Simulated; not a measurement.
# In2As2H8: results and run times by method

In2As2H8 has 12 atoms, and is taken here with a charge of +1 and with spin multiplicity 2. A run at the PBE0-D4/def2-TZVP level (244 basis functions) took 27 s, on 2 threads of an AMD EPYC 7R13 (Zen 3).

Neighbour distances: In–As 2.73 Å, In–H 1.72 Å, As–H 1.51 Å. Single points, run with an electronic-structure code. Settings: def2-TZVP (244 functions); unrestricted; no search from other starts; core potential. Hardware for each run: 2 threads of an AMD EPYC 7R13 (Zen 3).
- PBE-D4 (started from an earlier run): 9.0 s; energy −4855.85531 hartree
- LC-ωPBE (started from an earlier run): 32 s; energy −4855.97581 hartree
- PBE0-D4: 27 s; energy −4855.98402 hartree

No ratio to PBE-D4 is drawn for LC-ωPBE or PBE0-D4, because of different settings or a start from an earlier run.

The PBE0-D4 run was launched with `dft run in.yaml --threads 2 --pin off --events-out ev --progress --plain --max-ram 22528MiB --backend cpu`.

Each time is the wall time of a single run on a shared host, where other jobs can slow it. The times of the program are those of a development build of December 2026. Results belong to these settings; their convergence is not shown here.
